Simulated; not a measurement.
# Timings for C2H10O5Si2Zr: PBE, B2PLYP and more

C2H10O5Si2Zr has 20 atoms, and is taken here with a charge of −1 and with spin multiplicity 2. A run at the B2PLYP/def2-TZVP level (391 basis functions) finished in 8.0 s, on one NVIDIA H100 GPU and 2 threads of an AMD EPYC 7R13 (Zen 3), building on an earlier run. Every run below took under a minute.

Neighbour distances include: Zr–Si 3.36 Å, Zr–O 1.94 to 1.98 Å, Si–O 1.67 to 1.68 Å, C–O 1.39 Å. Single points, computed with an electronic-structure code. Settings: def2-TZVP (391 functions); unrestricted; no search from other starts; core potential. Each one ran with one NVIDIA H100 GPU and 2 threads of an AMD EPYC 7R13 (Zen 3).

| Method | Energy (hartree) | Wall time | Notes |
| --- | --- | --- | --- |
| PBE-D4 | −1084.24935 | 6.0 s | started from an earlier run |
| PBE0-D4 | −1084.27569 | 13 s |  |
| B2PLYP | −1084.37216 | 8.0 s | 17 frozen orbitals; started from an earlier run |

No ratio to PBE-D4 is drawn for PBE0-D4 or B2PLYP, because of different settings or a start from an earlier run. The highest filled level lies above zero in at least one run, where the extra charge is then held only by the finite basis.

The B2PLYP run was launched with `dft run in.yaml --threads 2 --pin off --events-out ev --progress --plain --max-ram 20480MiB --backend cuda --devices 0, --max-vram 18GiB`.

Times are wall-clock times, each measured once on a shared host, where other jobs can slow it. Other jobs may have used the GPU too. The times of the program are those of a development build of December 2026. Results belong to these settings; their convergence is not shown here.
